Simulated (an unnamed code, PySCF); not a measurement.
# Timings for C5H6S: LDA, M06-2X and more

C5H6S (SMILES CC#CCC=S) has 12 atoms, and is taken here as neutral and with spin multiplicity 1. A run at the M06-2X/def2-TZVP level (228 basis functions) needed 55 s in PySCF, on 1 thread of an Intel Xeon at 2.5 GHz.

Neighbour distances: C–S 1.61 Å, C–C 1.21 to 1.50 Å, C–H 1.10 to 1.11 Å. Single points, computed with PySCF 2.14.0 (with in-house routines). Settings: def2-TZVP (228 functions); density fitting. Each run used 1 thread of an Intel Xeon at 2.5 GHz.

| Method | Energy (hartree) | HOMO–LUMO gap (eV) | Dipole (D) | Wall time |
| --- | --- | --- | --- | --- |
| LDA | −589.15671 | 2.05 | 2.64 | 50 s |
| M06-2X | −592.22256 | 6.45 | 2.53 | 55 s |

No ratio is drawn from the two times, since the runs differ in settings.

Another geometry was used too. Neighbour distances: C–S 1.61 Å, C–C 1.20 to 1.49 Å, C–H 1.09 to 1.10 Å. Single point, computed with the unnamed code. Settings: def2-SVP (118 functions); no search from other starts. r²SCAN-D4 result: energy −591.82757 hartree.

The r²SCAN-D4/def2-SVP run was launched with `dft run input.yaml --threads 4 --pin off --max-ram 8700MiB --events-out events.jsonl --progress --plain --runs-dir runs`.

Times are wall-clock times, each measured once on a host shared with other jobs, which makes it rough. The unnamed code was a development build of December 2026. Results belong to these settings; their convergence is not shown here.
